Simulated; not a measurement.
# The cost of calculations on NiCuN2I

The system is a crystal of composition NiCuN2I. A run at the r²SCAN level (10 atoms, 10×10×10 k mesh) took 7.2 min, on 1 thread of an AMD EPYC (Zen 3).

Starting cell: 10 atoms, space group I4/mcm, edges of 5.045, 5.045 and 7.780 Å, angles of 108.9°, 108.9° and 90°, 17.60 Å³ per atom. Relaxation of cell and atoms, computed with an electronic-structure code. Further output: populations. Settings: plane waves to 420 eV with PAW; a 4×4×4 k mesh; spin-polarised. PBE took 2.5 min on 4 threads of an AMD EPYC (Zen 3). Result: relaxed volume 17.73 Å³/atom, no gap, net moment 0.22 μB.

Another cell: 10 atoms, space group I4/mcm, edges of 7.914 Å, angles of 142.9°, 142.9° and 53.5°, 17.96 Å³ per atom. Single point with forces and stress, run with an electronic-structure code. Settings: plane waves to 500 eV with PAW; a 10×10×10 k mesh; no spin polarisation. r²SCAN took 7.2 min on 1 thread of an AMD EPYC (Zen 3). Result: no gap, pressure −2.2 GPa, largest force 0.598 eV/Å.

The forces show that the atoms are well away from equilibrium.

The r²SCAN run was launched with `dft run input.yaml --threads 1 --pin off --max-ram 2560MiB --backend cpu --events-out ev --progress --plain --runs-dir out`.

Each time is the wall time of a single run on a host shared with other jobs, which makes it rough. The program was a development build of December 2026, and later builds may differ in speed. Some runs may not have reached the lowest state. Results belong to these settings; their convergence is not shown here.
